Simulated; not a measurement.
# C3H7FO2Si at 3 levels of theory: results, times and hardware

C3H7FO2Si (SMILES C=CO[SiH](F)OC) has 14 atoms, and is taken here as neutral and with spin multiplicity 1. A run at the CCSD(T)/def2-SVP level (137 basis functions) needed 27 s, on 4 threads of an Arm Neoverse V1. Every run below took under a minute.

Neighbour distances include: Si–F 1.63 Å, Si–O 1.63 to 1.66 Å, C–O 1.37 to 1.42 Å, C–C 1.33 Å. Single points, run with an electronic-structure code. Hardware for each run: 4 threads of an Arm Neoverse V1.

| Method | Basis | Energy (hartree) | Correlation energy (hartree) | Wall time | Notes |
| --- | --- | --- | --- | --- | --- |
| MP2 | def2-TZVPP (326 functions) | −657.41090 | −1.32780 | 7.5 s | 11 frozen orbitals |
| CCSD(T) | def2-SVP (137 functions) | −656.64912 | −1.12880 | 27 s | 11 frozen orbitals |

No cost ratio is given, since the runs differ in settings.

Another geometry was used too. Neighbour distances include: Si–F 1.60 Å, Si–O 1.60 to 1.62 Å, C–O 1.35 to 1.40 Å, C–C 1.32 Å. Single point, computed with an electronic-structure code. Settings: def2-SVP (137 functions); no search from other starts. r²SCAN-D4 took 1.7 s on 4 threads of an Arm Neoverse V1. Result: energy −657.82841 hartree.

The CCSD(T)/def2-SVP run was launched with `dft run input.yaml --threads 4 --pin off --max-ram 7830MiB --events-out events.jsonl --progress --plain --runs-dir runs`.

Each time is the wall time of a single run on a shared host, where other jobs can slow it. The program was a development build of December 2026, and later builds may differ in speed. Unless noted, its times include a search for a lower state from other starts. Results belong to these settings; their convergence is not shown here.
